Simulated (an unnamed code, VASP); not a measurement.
SrNiO3: results and run times by method

The system is a crystal of composition SrNiO3.

Cell: 5 atoms, space group Pm-3m, edges of 3.919 Å, angles of 90°, 12.04 Å³ per atom. Single points with forces, stress, bands on a path, populations and fields on a grid, computed with the unnamed code. Settings: a 10×10×10 k mesh; spin-polarised. Each one ran with 2 threads of an Intel Xeon Platinum 8488C (Sapphire Rapids).

Method  Basis        Gap (eV)  Pressure (GPa)  Wall time  Notes
PBE+U   PAW, 420 eV  none      0.0             18 s       U = 6.2 eV on Ni
r²SCAN  PAW, 500 eV  none      −10.9           18 s

No ratio is drawn from the two times, since the runs differ in settings.

Another cell: 5 atoms, space group Pm-3m, edges of 3.862 Å, angles of 90°, 11.52 Å³ per atom. Single point with fields on a grid, computed with VASP 6.6.1. Settings: plane waves to 520 eV with PAW (Ni, O, Sr_sv); a 3×3×3 k mesh; no spin polarisation; PBE0. Result: no gap, pressure −9.8 GPa.

Each step of the PBE0 run was launched with:
    mpirun -np 1 vasp_std > vasp.out

Each time is the wall time of a single run on a shared host, where other jobs can slow it. The unnamed code was a development build of December 2026, and later builds may differ in speed. With spin, its times can include a search for a lower state. The 3×3×3 mesh is coarse, and a denser one would cost more. Some runs may not have reached the lowest state. The results hold for the settings shown, and need not be converged.
